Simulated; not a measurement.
# SnSi2H4: results and run times by method

SnSi2H4 (SMILES [SiH2]=[SiH][SnH]) has 7 atoms, and is taken here as neutral and with spin multiplicity 1. A run at the r²SCAN-D4/def2-SVP level (82 basis functions) took 4.5 s, on 1 thread of an Arm Neoverse N1.

Neighbour distances: Sn–Si 2.47 Å, Si–Si 2.22 Å, Sn–H 1.81 Å, Si–H 1.47 to 1.50 Å. Single points, computed with an electronic-structure code. Hardware for each run: 1 thread of an Arm Neoverse N1.
- r²SCAN-D4 (def2-SVP, 82 functions; no search from other starts; core potential): 4.5 s; energy −795.45652 hartree, HOMO–LUMO gap 1.68 eV
- HF (STO-3G, 49 functions): 1.8 s; energy −6536.66609 hartree

No ratio is drawn from the two times, since the runs differ in settings.

The r²SCAN-D4/def2-SVP run was launched with `dft run input.yaml --threads 1 --pin off --max-ram 2610MiB --events-out events.jsonl --progress --plain --runs-dir runs`.

Each time is the wall time of a single run on a shared host, where other jobs can slow it. The times of the program are those of a development build of December 2026. Unless noted, its times include a search for a lower state from other starts. Results belong to these settings; their convergence is not shown here.
